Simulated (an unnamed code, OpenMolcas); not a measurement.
# How long does B3LYP take for C8H8O2?

C8H8O2 (SMILES COC(=O)c1ccccc1) has 18 atoms, and is taken here as neutral and with spin multiplicity 3, which need not be its ground state. A run at the B3LYP-D4/def2-TZVP level (358 basis functions) took 5.4 min in the unnamed code, on 2 threads of an Intel Xeon Platinum 8259CL (Cascade Lake).

Neighbour distances: C–O 1.21 to 1.43 Å, C–C 1.39 to 1.49 Å, C–H 1.08 to 1.09 Å. Single point with forces, computed with the unnamed code. Settings: def2-TZVP (358 functions); unrestricted. B3LYP-D4 took 5.4 min on 2 threads of an Intel Xeon Platinum 8259CL (Cascade Lake). Result: energy −460.19402 hartree, dipole 2.75 D.

Another geometry was used too. Neighbour distances: C–O 1.21 to 1.42 Å, C–C 1.38 to 1.48 Å, C–H 1.08 to 1.09 Å. Single point with forces, run with OpenMolcas 26.06. Settings: ANO-XS-VDZP (180 functions); unrestricted; DKH2; RICD fitting. HF result: energy −457.46053 hartree, dipole 2.42 D.

⟨S²⟩ of the unrestricted determinant reaches 2.33, against 2.00 for a pure spin state.

The B3LYP-D4/def2-TZVP run was launched with `dft run input.yaml --threads 2 --pin off --max-ram 6144MiB --backend cpu --events-out ev --progress --plain --runs-dir out`.

Each time is the wall time of a single run on a shared host, where other jobs can slow it. The unnamed code was a development build of December 2026, and later builds may differ in speed. Unless noted, its times include a search for a lower state from other starts. The results hold for the settings shown, and need not be converged.
